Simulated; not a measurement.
# The cost of calculations on C5H4FNSi

C5H4FNSi (SMILES N#CC1=C(F)C=C[SiH2]1) has 12 atoms, and is taken here as neutral and with spin multiplicity 1. A run at the r²SCAN-D4/def2-SVP level (136 basis functions) took 6.3 s, on 2 threads of an AMD EPYC (Zen 3). Every run below took under ten seconds.

Neighbour distances include: Si–C 1.89 to 1.90 Å, C–F 1.34 Å, C–N 1.15 Å, C–C 1.34 to 1.45 Å. Single points, computed with an electronic-structure code. Each run used 2 threads of an AMD EPYC (Zen 3).

| Method | Basis | Energy (hartree) | HOMO–LUMO gap (eV) | Wall time | Notes |
| --- | --- | --- | --- | --- | --- |
| r²SCAN-D4 | def2-SVP (136 functions) | −636.40738 | 3.15 | 6.3 s | no search from other starts |
| HF | STO-3G (48 functions) | −626.67965 | – | 0.85 s |  |

No ratio is drawn from the two times, since the runs differ in settings.

The r²SCAN-D4/def2-SVP run was launched with `dft run input.yaml --threads 2 --pin off --max-ram 5220MiB --events-out events.jsonl --progress --plain --runs-dir runs`.

Times are wall-clock times, each measured once on a shared host, where other jobs can slow it. The times of the program are those of a development build of December 2026. Unless noted, its times include a search for a lower state from other starts. Results belong to these settings; their convergence is not shown here.
